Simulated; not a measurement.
# What HF and r²SCAN cost for C2H5BClGa

C2H5BClGa has 10 atoms, and is taken here as neutral and with spin multiplicity 1. A run at the r²SCAN-D4/def2-SVP level (117 basis functions) took 2.8 s, on 2 threads of an Arm Neoverse V1. Every run below took under ten seconds.

Neighbour distances include: Ga–Cl 2.18 Å, C–C 1.34 Å, B–C 1.54 Å, C–H 1.08 to 1.09 Å. No bond of normal length joins C2H5B and GaCl, which come within 3.07 Å. Single points, computed with an electronic-structure code. Each run used 2 threads of an Arm Neoverse V1.
- r²SCAN-D4 (def2-SVP, 117 functions; no search from other starts): 2.8 s; energy −2488.55673 hartree
- HF (STO-3G, 47 functions): 1.4 s; energy −2457.50506 hartree

No cost ratio is given, since the runs differ in settings.

The r²SCAN-D4/def2-SVP run was launched with `dft run input.yaml --threads 2 --pin off --max-ram 4350MiB --events-out events.jsonl --progress --plain --runs-dir runs`.

Times are wall-clock times, each measured once on a host shared with other jobs, which makes it rough. The program was a development build of December 2026, and later builds may differ in speed. Unless noted, its times include a search for a lower state from other starts. The results hold for the settings shown, and need not be converged.
